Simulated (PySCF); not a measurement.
# RaH5O: results and run times by method

RaH5O has 7 atoms, and is taken here with a charge of −1 and with spin multiplicity 1. A run at the TPSSh level (79 basis functions) took 4.3 s in PySCF, on 2 threads of an Intel Xeon Platinum 8488C (Sapphire Rapids), building on an earlier run.

Neighbour distances: Ra–O 2.81 Å, Ra–H 2.58 to 2.76 Å, O–H 0.99 Å. Single points with forces, run with PySCF 2.14.0. Settings: Ra CRENBL with ECP78, H def2-SVP, O def2-SVP (79 functions); density fitting; started from an earlier run. Each one ran with 2 threads of an Intel Xeon Platinum 8488C (Sapphire Rapids).

| Method | Energy (hartree) | HOMO–LUMO gap (eV) | Wall time |
| --- | --- | --- | --- |
| revPBE | −102.22324 | 2.25 | 2.9 s |
| TPSSh | −102.22219 | 3.06 | 4.3 s |

No cost ratio is given, because of a start from an earlier run.

The TPSSh run was launched with `OMP_NUM_THREADS=2 python run.py`.

Each time is the wall time of a single run on a shared host, where other jobs can slow it. Results belong to these settings; their convergence is not shown here.
